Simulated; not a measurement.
# Timings for GaSi2H3Cl: HF and r²SCAN

GaSi2H3Cl has 7 atoms, and is taken here as neutral and with spin multiplicity 2. A run at the r²SCAN-D4/def2-SVP level (101 basis functions) finished in 4.5 s, on 2 threads of an Intel Xeon Platinum 8259CL (Cascade Lake). Every run below took under a minute.

Neighbour distances: Ga–Cl 2.28 Å, Ga–Si 2.42 to 2.45 Å, Si–Cl 2.66 Å, Si–H 1.51 to 1.52 Å. Single points, run with an electronic-structure code. Settings: unrestricted. Each one ran with 2 threads of an Intel Xeon Platinum 8259CL (Cascade Lake).

| Method | Basis | Energy (hartree) | Wall time | Notes |
| --- | --- | --- | --- | --- |
| r²SCAN-D4 | def2-SVP (101 functions) | −2965.13836 | 4.5 s | no search from other starts |
| HF | STO-3G (48 functions) | −2928.49559 | 14 s |  |

No ratio is drawn from the two times, since the runs differ in settings. ⟨S²⟩ of the unrestricted determinant reaches 1.66, against 0.75 for a pure spin state.

The r²SCAN-D4/def2-SVP run was launched with `dft run input.yaml --threads 2 --pin off --max-ram 4350MiB --events-out events.jsonl --progress --plain --runs-dir runs`.

Each time is the wall time of a single run on a host shared with other jobs, which makes it rough. The program was a development build of December 2026, and later builds may differ in speed. Unless noted, its times include a search for a lower state from other starts. Results belong to these settings; their convergence is not shown here.
